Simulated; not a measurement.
What PBE and CCSD(T) cost for AgNH4O

AgNH4O has 7 atoms, and is taken here with a charge of +1 and with spin multiplicity 2. A run at the CCSD(T)/def2-TZVPP level (174 basis functions) took 9.5 s, on one NVIDIA H100 GPU and 2 threads of an AMD EPYC 7R13 (Zen 3). Every run below took under a minute.

Neighbour distances: Ag–O 1.98 Å, Ag–N 2.14 Å, O–H 0.96 Å, N–H 1.01 Å. Single points, computed with an electronic-structure code. Settings: unrestricted; core potential.

Method     Basis                       Energy (hartree)  Correlation energy (hartree)  Wall time  Hardware                                            Notes
PBE-D4     def2-TZVPP (174 functions)  −279.02310        –                             11 s       2 threads, AMD EPYC 7R13 (Zen 3)
r²SCAN-D4  def2-TZVPP (174 functions)  −279.14003        –                             13 s       2 threads, AMD EPYC 7R13 (Zen 3)
B3LYP-D4   def2-TZVPP (174 functions)  −279.21482        –                             12 s       2 threads, AMD EPYC 7R13 (Zen 3)
PBE0-D4    def2-TZVPP (174 functions)  −279.00351        –                             14 s       2 threads, AMD EPYC 7R13 (Zen 3)
ωB97M-V    def2-TZVPP (174 functions)  −279.03077        –                             41 s       2 threads, AMD EPYC 7R13 (Zen 3)
B2PLYP     def2-TZVPP (174 functions)  −278.97089        –                             13 s       2 threads, AMD EPYC 7R13 (Zen 3)                    2 frozen orbitals
MP2        def2-QZVPP (322 functions)  −278.80566        −1.21543                      8.5 s      1 × NVIDIA H100 + 2 threads, AMD EPYC 7R13 (Zen 3)  2 frozen orbitals
CCSD(T)    def2-TZVPP (174 functions)  −278.70795        −1.12572                      9.5 s      1 × NVIDIA H100 + 2 threads, AMD EPYC 7R13 (Zen 3)  2 frozen orbitals

No ratio to PBE-D4/def2-TZVPP is drawn for the higher levels, because of different hardware or settings or searches for a lower state.

The CCSD(T)/def2-TZVPP run was launched with:
    dft run in.yaml --threads 2 --pin off --events-out ev --progress --plain --max-ram 32768MiB --backend cuda --devices 0, --max-vram 18GiB

Times are wall-clock times, each measured once on a shared host, where other jobs can slow it. Other jobs may have used the GPU too. The times of the program are those of a development build of December 2026. Unless noted, its times include a search for a lower state from other starts. Results belong to these settings; their convergence is not shown here.
